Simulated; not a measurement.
# The cost of calculations on C5H3NO2

C5H3NO2 (SMILES N#Cc1coc(O)c1) has 11 atoms, and is taken here as neutral and with spin multiplicity 1. A run at the CCSD(T)/def2-SVP level (127 basis functions) took 46 s, on 2 threads of an Arm Neoverse V1. Every run below took under a minute.

Neighbour distances include: C–O 1.33 to 1.36 Å, C–N 1.17 Å, C–C 1.37 to 1.45 Å, O–H 0.97 Å. Single points, run with an electronic-structure code. Each one ran with 2 threads of an Arm Neoverse V1.
- MP2 (def2-TZVPP, 290 functions; 8 frozen orbitals): 14 s; energy −396.79234 hartree, correlation energy −1.42159 hartree
- CCSD(T) (def2-SVP, 127 functions; 8 frozen orbitals): 46 s; energy −396.13605 hartree, correlation energy −1.22591 hartree

No ratio is drawn from the two times, since the runs differ in settings.

Another geometry was used too. Neighbour distances include: C–O 1.34 to 1.35 Å, C–N 1.15 Å, C–C 1.36 to 1.43 Å, O–H 0.96 Å. Single point, run with an electronic-structure code. Settings: def2-SVP (127 functions); no search from other starts. r²SCAN-D4 took 3.3 s on 2 threads of an Arm Neoverse V1. Result: energy −396.97910 hartree, HOMO–LUMO gap 4.26 eV.

The CCSD(T)/def2-SVP run was launched with `dft run input.yaml --threads 2 --pin off --max-ram 5220MiB --events-out events.jsonl --progress --plain --runs-dir runs`.

Times are wall-clock times, each measured once on a shared host, where other jobs can slow it. The times of the program are those of a development build of December 2026. Unless noted, its times include a search for a lower state from other starts. Results belong to these settings; their convergence is not shown here.
